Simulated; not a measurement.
# How long does r²SCAN take for Mn3Sn?

The system is a crystal of composition Mn3Sn. A relaxation of cell and atoms at the r²SCAN level (4 atoms, 6×6×6 k mesh) needed 33 s, on 1 thread of an Intel Xeon 6975P-C (Granite Rapids). Every run below took under five minutes.

Starting cell: 4 atoms, space group Fm-3m, edges of 4.328 Å, angles of 60°, 14.33 Å³ per atom. Relaxations of cell and atoms, run with an electronic-structure code. Further output: populations. Settings: spin-polarised.
- PBE (plane waves to 420 eV with PAW; 14×14×14 mesh): 2.5 min on 1 thread of an Intel Xeon Platinum 8259CL (Cascade Lake); relaxed volume 14.42 Å³/atom, no gap, net moment 7.13 μB
- r²SCAN (plane waves to 500 eV with PAW; 6×6×6 mesh): 33 s on 1 thread of an Intel Xeon 6975P-C (Granite Rapids); relaxed volume 16.01 Å³/atom, no gap, net moment 10.77 μB

No ratio is drawn from the two times, since the runs differ in hardware and settings.

The r²SCAN run was launched with `dft run input.yaml --threads 1 --pin off --max-ram 3072MiB --backend cpu --events-out ev --progress --plain --runs-dir out`.

Times are wall-clock times, each measured once on a shared host, where other jobs can slow it. The times of the program are those of a development build of December 2026. With spin, its times can include a search for a lower state. Some runs may not have reached the lowest state. Results belong to these settings; their convergence is not shown here.
